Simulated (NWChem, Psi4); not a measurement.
# How long does CCSD take for CsNa?

CsNa (SMILES [Na][Cs]) has 2 atoms, and is taken here as neutral and with spin multiplicity 3, which need not be its ground state. A run at the CCSD/def2-SVPD level (45 basis functions) finished in 9.6 s in Psi4, on 1 thread of an AMD EPYC 7R43 (Zen 3).

Neighbour distances: Cs–Na 3.39 Å. Single point with forces, run with Psi4 1.11. Settings: def2-SVPD (45 functions); restricted open-shell; core potential. CCSD (no frozen orbitals) took 9.6 s on 1 thread of an AMD EPYC 7R43 (Zen 3). Result: energy −181.67434 hartree, correlation energy −0.05079 hartree.

A busy host probably lengthened the run of CCSD.

The geometry is the same as above. Single point, run with NWChem 7.3.0. Settings: 6-311G**/def2-TZVP (55 functions); unrestricted; density fitting with weigend coulomb fitting; core potential; B3LYP-D2 on 1 thread of an Intel Xeon Platinum 8259CL (Cascade Lake). Result: energy −182.41868 hartree, dipole 0.62 D.

The CCSD/def2-SVPD run was launched with `psi4 --qcschema input.json -n 1 --memory 1600MB`.

Each time is the wall time of a single run on a shared host, where other jobs can slow it. The results hold for the settings shown, and need not be converged.
